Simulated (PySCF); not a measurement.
# Timings for Hf2O3: BLYP, B3LYP and more

Hf2O3 has 5 atoms, and is taken here with a charge of +2 and with spin multiplicity 1. A run at the B3LYP level (106 basis functions) took 6.1 s in PySCF, on 2 threads of an Arm Neoverse V1, building on an earlier run. Every run below took under ten seconds.

Neighbour distances: Hf–Hf 2.63 Å, Hf–O 1.94 Å. Single points with forces, run with PySCF 2.14.0. Settings: Hf def2-SVP with ECP60, O def2-SVP (106 functions); density fitting; started from an earlier run. Hardware for each run: 2 threads of an Arm Neoverse V1.

| Method | Energy (hartree) | HOMO–LUMO gap (eV) | Wall time |
| --- | --- | --- | --- |
| BLYP | −321.03201 | 3.46 | 7.0 s |
| M06-L | −321.11735 | 4.02 | 8.8 s |
| TPSS | −321.13826 | 3.71 | 9.1 s |
| B3LYP | −321.09284 | 5.33 | 6.1 s |

No ratio to BLYP is drawn for M06-L, TPSS or B3LYP, because of a start from an earlier run.

The B3LYP run was launched with `OMP_NUM_THREADS=2 python run.py`.

Each time is the wall time of a single run on a host shared with other jobs, which makes it rough. The results hold for the settings shown, and need not be converged.
